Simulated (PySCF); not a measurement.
# C7H8O at 3 levels of theory: results, times and hardware

C7H8O (SMILES C=CC1=C(C)CC1=O) has 16 atoms, and is taken here as neutral and with spin multiplicity 1. An NMR calculation at the PBE0/pcSseg-1 level (176 basis functions) needed 16 s in PySCF, on 1 thread of an AMD EPYC 9R45 (Zen 5). Every run below took under a minute.

Neighbour distances: C–O 1.20 Å, C–C 1.33 to 1.54 Å, C–H 1.08 to 1.09 Å. NMR calculations, computed with PySCF 2.14.0 (with in-house routines). Settings: pcSseg-1 (176 functions); density fitting. Each run used 1 thread of an AMD EPYC 9R45 (Zen 5).

| Method | Mean C shielding (ppm) | Mean H shielding (ppm) | HOMO–LUMO gap (eV) | Wall time | Notes |
| --- | --- | --- | --- | --- | --- |
| BLYP | 57.2 | 27.86 | 3.29 | 21 s |  |
| BP86 | 61.1 | 27.62 | 3.37 | 23 s | continuum solvent, benzene; also field gradients and a triplet excitation |
| PBE0 | 65.6 | 27.69 | 5.50 | 16 s | also field gradients and fields on a grid |

No ratio to BLYP is drawn for PBE0, since the runs differ in settings.

Times are wall-clock times, each measured once on a shared host, where other jobs can slow it. Results belong to these settings; their convergence is not shown here.
